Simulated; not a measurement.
# BH2O2ClF2: results and run times by method

BH2O2ClF2 has 8 atoms, and is taken here as neutral and with spin multiplicity 1. A run at the CCSD(T)/def2-TZVPP level (225 basis functions) finished in 2.5 min, on 4 threads of an Arm Neoverse V1.

Neighbour distances include: B–Cl 1.81 Å, O–O 1.42 Å, B–F 1.34 Å, B–O 1.75 Å. The geometry need not be a minimum. Single points, computed with an electronic-structure code. Hardware for each run: 4 threads of an Arm Neoverse V1.

| Method | Basis | Energy (hartree) | Correlation energy (hartree) | HOMO–LUMO gap (eV) | Wall time | Notes |
| --- | --- | --- | --- | --- | --- | --- |
| BLYP-D4 | def2-TZVPP (225 functions) | −836.60497 | – | – | 1.9 s |  |
| PBE-D4 | def2-TZVPP (225 functions) | −836.07830 | – | – | 1.6 s |  |
| B97M-V | def2-TZVPP (225 functions) | −836.41458 | – | – | 6.5 s |  |
| r²SCAN-D4 | def2-TZVPP (225 functions) | −836.44546 | – | – | 3.4 s |  |
| HF | STO-3G (36 functions) | −823.98158 | – | – | 0.10 s |  |
| B3LYP-D4 | def2-TZVPP (225 functions) | −836.66622 | – | – | 2.3 s |  |
| PBE0-D4 | def2-TZVPP (225 functions) | −836.11055 | – | 7.87 | 2.4 s |  |
| ωB97M-V | def2-TZVPP (225 functions) | −836.52314 | – | – | 7.0 s |  |
| PBE-QIDH | def2-TZVPP (225 functions) | −835.97549 | – | – | 4.5 s | 10 frozen orbitals |
| MP2 | def2-QZVPP (415 functions) | −835.61508 | −1.39379 | – | 16 s | 10 frozen orbitals |
| RPA@PBE | def2-TZVPP (225 functions) | −836.06855 | −1.95081 | – | 4.1 s | 10 frozen orbitals |
| CCSD(T) | def2-TZVPP (225 functions) | −835.54022 | −1.34801 | – | 2.5 min | 10 frozen orbitals |

At the same numerical settings on the same kind of machine, PBE-QIDH/def2-TZVPP took about 2.8 times as long as PBE-D4/def2-TZVPP, RPA@PBE/def2-TZVPP about 2.5 times and CCSD(T)/def2-TZVPP about 93 times. No ratio to PBE-D4/def2-TZVPP is drawn for MP2/def2-QZVPP, since the runs differ in settings.

The CCSD(T)/def2-TZVPP run was launched with `dft run in.yaml --threads 4 --pin off --events-out ev --progress --plain --max-ram 9574MiB`.

Times are wall-clock times, each measured once on a shared host, where other jobs can slow it. The program was a development build of December 2026, and later builds may differ in speed. Unless noted, its times include a search for a lower state from other starts. The results hold for the settings shown, and need not be converged.
